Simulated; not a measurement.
# CH3Cl2Ga at 2 levels of theory: results, times and hardware

CH3Cl2Ga has 7 atoms, and is taken here as neutral and with spin multiplicity 1. A run at the r²SCAN-D4/def2-SVP level (97 basis functions) finished in 2.3 s, on 1 thread of an Intel Xeon at 2.7 GHz. Every run below took under ten seconds.

Neighbour distances: Ga–Cl 2.13 to 2.64 Å, Ga–C 1.96 Å, Cl–H 1.28 Å, C–H 1.11 Å. Single points, run with an electronic-structure code. Each run used 1 thread of an Intel Xeon at 2.7 GHz.
- r²SCAN-D4 (def2-SVP, 97 functions; no search from other starts): 2.3 s; energy −2884.47106 hartree, HOMO–LUMO gap 2.69 eV
- HF (STO-3G, 44 functions): 0.43 s; energy −2849.07903 hartree

No cost ratio is given, since the runs differ in settings.

The r²SCAN-D4/def2-SVP run was launched with `dft run input.yaml --threads 1 --pin off --max-ram 2610MiB --events-out events.jsonl --progress --plain --runs-dir runs`.

Each time is the wall time of a single run on a shared host, where other jobs can slow it. The program was a development build of December 2026, and later builds may differ in speed. Unless noted, its times include a search for a lower state from other starts. The results hold for the settings shown, and need not be converged.
